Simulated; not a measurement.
# Timings for CH6S: PBE, CCSD(T) and more

CH6S (SMILES CS.[H][H]) has 8 atoms, and is taken here as neutral and with spin multiplicity 1. A run at the CCSD(T)/def2-TZVPPD level (190 basis functions) needed 18 s, on 2 threads of an Intel Xeon Platinum 8488C (Sapphire Rapids).

Neighbour distances: C–S 1.81 Å, S–H 1.34 Å, C–H 1.09 Å, H–H 0.75 Å. No bond of normal length joins CH4S and H2, which come within 2.61 Å. Single points, run with an electronic-structure code. Each one ran with 2 threads of an Intel Xeon Platinum 8488C (Sapphire Rapids).

| Method | Basis | Energy (hartree) | Correlation energy (hartree) | Wall time | Notes |
| --- | --- | --- | --- | --- | --- |
| PBE-D4 | def2-TZVPPD (190 functions) | −439.66716 | – | 1.1 s |  |
| revPBE-D4 | def2-TZVPPD (190 functions) | −439.83398 | – | 1.8 s |  |
| B97M-V | def2-TZVPPD (190 functions) | −439.80110 | – | 4.2 s |  |
| r²SCAN-D4 | def2-TZVPPD (190 functions) | −439.84618 | – | 1.9 s |  |
| HF | STO-3G (20 functions) | −434.01156 | – | 0.10 s |  |
| B3LYP-D4 | def2-TZVPPD (190 functions) | −439.93893 | – | 1.6 s |  |
| HSE06-D4 | def2-TZVPPD (190 functions) | −439.69967 | – | 2.0 s |  |
| ωB97M-V | def2-TZVPPD (190 functions) | −439.83743 | – | 4.7 s |  |
| B2PLYP | def2-TZVPPD (190 functions) | −439.73152 | – | 3.5 s | 6 frozen orbitals |
| MP2 | def2-QZVPPD (340 functions) | −439.32470 | −0.42590 | 8.5 s | 6 frozen orbitals |
| CCSD(T) | def2-TZVPPD (190 functions) | −439.34179 | −0.45639 | 18 s | 6 frozen orbitals |

On like hardware and at like settings, ωB97M-V/def2-TZVPPD took about 4.5 times as long as PBE-D4/def2-TZVPPD, B2PLYP/def2-TZVPPD about 3.3 times and CCSD(T)/def2-TZVPPD about 17 times. No ratio to PBE-D4/def2-TZVPPD is drawn for MP2/def2-QZVPPD, since the runs differ in settings.

The CCSD(T)/def2-TZVPPD run was launched with `dft run in.yaml --threads 2 --pin off --events-out ev --progress --plain --max-ram 5222MiB`.

Times are wall-clock times, each measured once on a host shared with other jobs, which makes it rough. The program was a development build of December 2026, and later builds may differ in speed. Unless noted, its times include a search for a lower state from other starts. Results belong to these settings; their convergence is not shown here.
